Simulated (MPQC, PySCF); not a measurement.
# The cost of calculations on C7H12O

C7H12O (SMILES O=C1CCCCCC1) has 20 atoms, and is taken here as neutral and with spin multiplicity 1. An NMR calculation at the PBE0/pcSseg-1 level (196 basis functions) finished in 42 s in PySCF, on 1 thread of an Intel Xeon Platinum 8175M (Skylake). Every run below took under five minutes.

Neighbour distances: C–O 1.21 Å, C–C 1.51 to 1.53 Å, C–H 1.09 Å. NMR calculation, computed with PySCF 2.14.0 (with in-house routines). Settings: pcSseg-1 (196 functions); density fitting; continuum solvent, chloroform. PBE0 took 42 s on 1 thread of an Intel Xeon Platinum 8175M (Skylake). Result: mean C shielding 122.6 ppm, mean H shielding 29.68 ppm, HOMO–LUMO gap 6.79 eV.

Another geometry was used too. Neighbour distances: C–O 1.21 Å, C–C 1.51 to 1.54 Å, C–H 1.09 to 1.10 Å. Single point, computed with MPQC 2.3.1. Settings: 6-31G* (136 functions); started from an earlier run. HF took 72 s on 1 thread of an Arm Neoverse N1. Result: energy −346.93010 hartree, HOMO–LUMO gap 15.04 eV.

Each time is the wall time of a single run, in some cases on a host shared with other jobs. Results belong to these settings; their convergence is not shown here.
